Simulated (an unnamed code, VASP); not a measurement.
How long does G₀W₀@PBE take for SnTe?

The system is a crystal of composition SnTe. A run at the G₀W₀@PBE level (4 atoms, 6×6×2 k mesh) needed 81 min in VASP, with 1 MPI rank on an Intel Xeon (Emerald Rapids).

Cell: 4 atoms, space group P6_3mc, edges of 5.397, 5.397 and 6.488 Å, angles of 90°, 90° and 120°, 40.91 Å³ per atom. Single points, run with VASP 6.6.1. Settings: no spin polarisation.

Method    Basis                         k mesh  Gap (eV)  Pressure (GPa)  Largest force (eV/Å)  Wall time  Hardware                                 Notes
PBE       PAW (Sn_d, Te), 500 eV        6×6×4   0.63      0.6             0.082                 56 s       1 MPI rank, Intel Xeon                   also forces and stress
r²SCAN    PAW (Sn_d, Te), 550 eV        6×6×2   0.64      0.4             0.140                 3.4 min    1 MPI rank, AMD EPYC (Zen 5)             also forces, stress and fields on a grid
HSE06     PAW (Sn_d, Te), 400 eV        6×6×2   0.91      0.2             0.143                 72 min     1 MPI rank, Intel Xeon                   also forces and stress
G₀W₀@PBE  PAW (Sn_d_GW, Te_GW), 500 eV  6×6×2   0.67      –               –                     81 min     1 MPI rank, Intel Xeon (Emerald Rapids)  285 bands; screening to 80 eV; PRECFOCK = Fast

No ratio to PBE is drawn for r²SCAN, HSE06 or G₀W₀@PBE, since the runs differ in hardware or settings. The 0.67 eV of G₀W₀@PBE is a quasiparticle gap; its starting point has 0.62 eV. The times of r²SCAN and HSE06 include a first step with PBE, which took 46 s and 28 s. Of the 81 min for G₀W₀@PBE, the GW step itself took 55 min.

Starting cell: 4 atoms, space group P6_3mc, edges of 5.426, 5.426 and 6.512 Å, angles of 90°, 90° and 120°, 41.51 Å³ per atom. Relaxations of cell and atoms, computed with the unnamed code. Settings: a 6×6×4 k mesh; no spin polarisation. Each one ran with 2 threads of an Arm Neoverse N1.

Method  Basis        Relaxed volume (Å³/atom)  Gap (eV)  Notes
PBEsol  PAW, 420 eV  39.04                     0.34      also fields on a grid
r²SCAN  PAW, 500 eV  40.90                     0.65

Each step of the G₀W₀@PBE run was launched with:
    mpirun -np 1 vasp_std > vasp.out

Times are wall-clock times, each measured once on a host shared with other jobs, which makes it rough. The unnamed code was a development build of December 2026. Gaps are read on the k mesh, which can miss the band edges. The results hold for the settings shown, and need not be converged.
